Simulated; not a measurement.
B4H4S: results and run times by method

B4H4S has 9 atoms, and is taken here with a charge of +1 and with spin multiplicity 2. A run at the PBE0-D4/def2-TZVP level (185 basis functions) finished in 2.6 s, on 4 threads of an Arm Neoverse V2, building on an earlier run. Every run below took under ten seconds.

Neighbour distances: B–S 1.93 to 2.03 Å, B–B 1.67 to 1.75 Å, B–H 1.20 to 1.21 Å. Single points, computed with an electronic-structure code. Settings: def2-TZVP (185 functions); unrestricted; no search from other starts; started from an earlier run. Each run used 4 threads of an Arm Neoverse V2.

Method     Energy (hartree)  Wall time
PBE-D4     −499.35458        2.0 s
r²SCAN-D4  −499.59383        4.2 s
PBE0-D4    −499.40693        2.6 s

No ratio to PBE-D4 is drawn for r²SCAN-D4 or PBE0-D4, because of a start from an earlier run.

The PBE0-D4 run was launched with:
    dft run in.yaml --threads 4 --pin off --events-out ev --progress --plain --max-ram 3916MiB

Times are wall-clock times, each measured once on a host shared with other jobs, which makes it rough. The times of the program are those of a development build of December 2026. The results hold for the settings shown, and need not be converged.
